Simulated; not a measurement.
# What r²SCAN and CCSD(T) cost for C5H6F4

C5H6F4 (SMILES FC1CC(C(F)(F)F)C1) has 15 atoms, and is taken here as neutral and with spin multiplicity 1. A run at the CCSD(T)/def2-SVP level (156 basis functions) took 3.2 min, on 2 threads of an Intel Xeon at 2.5 GHz (Skylake/Cascade Lake). Every run below took under five minutes.

Neighbour distances: C–F 1.35 to 1.37 Å, C–C 1.51 to 1.55 Å, C–H 1.10 Å. Single points, run with an electronic-structure code. Each run used 2 threads of an Intel Xeon at 2.5 GHz (Skylake/Cascade Lake).

| Method | Basis | Energy (hartree) | Correlation energy (hartree) | HOMO–LUMO gap (eV) | Dipole (D) | Wall time | Notes |
| --- | --- | --- | --- | --- | --- | --- | --- |
| PBE0 | def2-SVPD (240 functions) | −592.50021 | – | 9.87 | 2.24 | 27 s | also forces |
| MP2 | def2-TZVPP (363 functions) | −592.64131 | −1.81266 | – | – | 48 s | 9 frozen orbitals |
| CCSD(T) | def2-SVP (156 functions) | −591.61641 | −1.49866 | – | – | 3.2 min | 9 frozen orbitals |

No ratio to PBE0/def2-SVPD is drawn for MP2/def2-TZVPP or CCSD(T)/def2-SVP, since the runs differ in settings.

Another geometry was used too. Neighbour distances: C–F 1.34 to 1.37 Å, C–C 1.51 to 1.54 Å, C–H 1.09 Å. Single point, computed with an electronic-structure code. Settings: def2-SVP (156 functions); no search from other starts. r²SCAN-D4 took 7.2 s on 2 threads of an Intel Xeon at 2.5 GHz (Skylake/Cascade Lake). Result: energy −592.77698 hartree, HOMO–LUMO gap 8.70 eV.

The CCSD(T)/def2-SVP run was launched with `dft run input.yaml --threads 2 --pin off --max-ram 5220MiB --events-out events.jsonl --progress --plain --runs-dir runs`.

Each time is the wall time of a single run on a shared host, where other jobs can slow it. The times of the program are those of a development build of December 2026. Unless noted, its times include a search for a lower state from other starts. The results hold for the settings shown, and need not be converged.
